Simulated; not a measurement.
# What HF and r²SCAN cost for C2H9GeO2

C2H9GeO2 (SMILES C[O][GeH2][OH+]C) has 14 atoms, and is taken here with a charge of +1 and with spin multiplicity 1. A run at the r²SCAN-D4/def2-SVP level (133 basis functions) needed 4.2 s, on 2 threads of an Intel Xeon at 2.5 GHz (Skylake/Cascade Lake). Every run below took under ten seconds.

Neighbour distances include: Ge–O 1.67 to 2.14 Å, C–O 1.44 Å, Ge–H 1.49 to 1.51 Å, O–H 0.97 Å. Single points, computed with an electronic-structure code. Hardware for each run: 2 threads of an Intel Xeon at 2.5 GHz (Skylake/Cascade Lake).
- r²SCAN-D4 (def2-SVP, 133 functions; no search from other starts): 4.2 s; energy −2308.24060 hartree
- HF (STO-3G, 47 functions): 0.73 s; energy −2279.35426 hartree

No cost ratio is given, since the runs differ in settings.

The r²SCAN-D4/def2-SVP run was launched with `dft run input.yaml --threads 2 --pin off --max-ram 4350MiB --events-out events.jsonl --progress --plain --runs-dir runs`.

Times are wall-clock times, each measured once on a shared host, where other jobs can slow it. The times of the program are those of a development build of December 2026. Unless noted, its times include a search for a lower state from other starts. The results hold for the settings shown, and need not be converged.
